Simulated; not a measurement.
# The cost of calculations on BeHBr

BeHBr has 3 atoms, and is taken here as neutral and with spin multiplicity 5, which need not be its ground state. A run at the CCSDT(Q)/cc-pVDZ level (46 basis functions) finished in 15 s, on 1 thread of an AMD EPYC 7B13 (Zen 3). Every run below took under a minute.

Neighbour distances: Be–Br 2.08 Å, Be–H 1.54 Å. Single points, run with an electronic-structure code. Settings: cc-pVDZ (46 functions). Hardware for each run: 1 thread of an AMD EPYC 7B13 (Zen 3).

| Method | Energy (hartree) | Correlation energy (hartree) | Wall time | Notes |
| --- | --- | --- | --- | --- |
| PBE | −2588.73034 | – | 1.8 s | unrestricted |
| B97M-V | −2588.69307 | – | 10 s | unrestricted |
| r²SCAN | −2589.13130 | – | 4.7 s | unrestricted |
| HF | −2587.33280 | – | 1.0 s | unrestricted |
| HSE06 | −2588.83078 | – | 2.2 s | unrestricted |
| PBE0 | −2588.82791 | – | 2.0 s | unrestricted |
| ωB97M-V | −2588.97423 | – | 9.0 s | unrestricted |
| B2PLYP | −2588.68809 | – | 2.1 s | 15 frozen orbitals; unrestricted |
| MP2 | −2587.46271 | −0.12991 | 1.9 s | 9 frozen orbitals; unrestricted; also forces |
| RPA@PBE | −2587.56039 | −0.24597 | 3.7 s | 15 frozen orbitals; unrestricted |
| SC-NEVPT2(10,8) | −2587.43966 | – | 7.5 s | frozen core; restricted open-shell; also forces |
| CCSD(T) | −2587.47255 | −0.13975 | 4.5 s | 15 frozen orbitals; unrestricted |
| CCSDT(Q) | −2587.47338 | −0.14057 | 15 s | 15 frozen orbitals; unrestricted |

No ratio to PBE is drawn for the higher levels, because of different settings or searches for a lower state. CCSDT(Q) lies 0.83 millihartree below CCSD(T).

The CCSDT(Q) run was launched with `dft run in.yaml --threads 1 --pin off --events-out ev --progress --plain --max-ram 2393MiB`.

Times are wall-clock times, each measured once on a shared host, where other jobs can slow it. The times of the program are those of a development build of December 2026. Unless noted, its times include a search for a lower state from other starts. Results belong to these settings; their convergence is not shown here.
